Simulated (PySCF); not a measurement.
# InSiNH4I2: results and run times by method

InSiNH4I2 has 9 atoms, and is taken here as neutral and with spin multiplicity 1. A run at the CCSD(T)/def2-SVP level (130 basis functions) needed 6.2 min in PySCF, on 2 threads of an Intel Xeon Platinum 8259CL (Cascade Lake).

Neighbour distances include: In–I 2.63 to 2.64 Å, In–N 2.01 Å, Si–N 1.72 Å, Si–H 1.49 Å. Single points, computed with PySCF 2.14.0. Settings: density fitting; core potential. Each one ran with 2 threads of an Intel Xeon Platinum 8259CL (Cascade Lake).

| Method | Basis | Energy (hartree) | Correlation energy (hartree) | HOMO–LUMO gap (eV) | Dipole (D) | Wall time | Notes |
| --- | --- | --- | --- | --- | --- | --- | --- |
| PBE-D4 | def2-TZVPP (279 functions) | −1132.14317 | – | 3.19 | 1.08 | 58 s |  |
| SVWN5 | def2-TZVPP (279 functions) | −1129.63363 | – | 3.05 | 1.14 | 45 s |  |
| r²SCAN-D4 | def2-TZVPP (279 functions) | −1132.63161 | – | 3.66 | 1.14 | 78 s |  |
| B3LYP-D4 | def2-TZVPP (279 functions) | −1132.67871 | – | 4.75 | 1.10 | 36 s |  |
| PBE0-D4 | def2-TZVPP (279 functions) | −1132.22988 | – | 5.25 | 1.10 | 32 s |  |
| ωB97M-V | def2-TZVPP (279 functions) | −1132.24948 | – | 9.25 | 1.11 | 3.1 min |  |
| PBE-QIDH | def2-TZVPP (279 functions) | −1131.62452 | – | – | – | 35 s | 18 frozen orbitals |
| MP2 | def2-TZVPP (279 functions) | −1130.04394 | −1.60387 | – | – | 14 s | 18 frozen orbitals |
| CCSD(T) | def2-SVP (130 functions) | −1128.88776 | −0.64808 | – | – | 6.2 min | 18 frozen orbitals |

At the same numerical settings on the same kind of machine, ωB97M-V/def2-TZVPP took about 3.2 times as long as PBE-D4/def2-TZVPP, PBE-QIDH/def2-TZVPP about 0.60 times and MP2/def2-TZVPP about 0.23 times. A ratio under one can come from fewer iterations or a quieter host. No ratio to PBE-D4/def2-TZVPP is drawn for CCSD(T)/def2-SVP, since the runs differ in settings.

The CCSD(T)/def2-SVP run was launched with `python input.py`.

Each time is the wall time of a single run on a shared host, where other jobs can slow it. The results hold for the settings shown, and need not be converged.
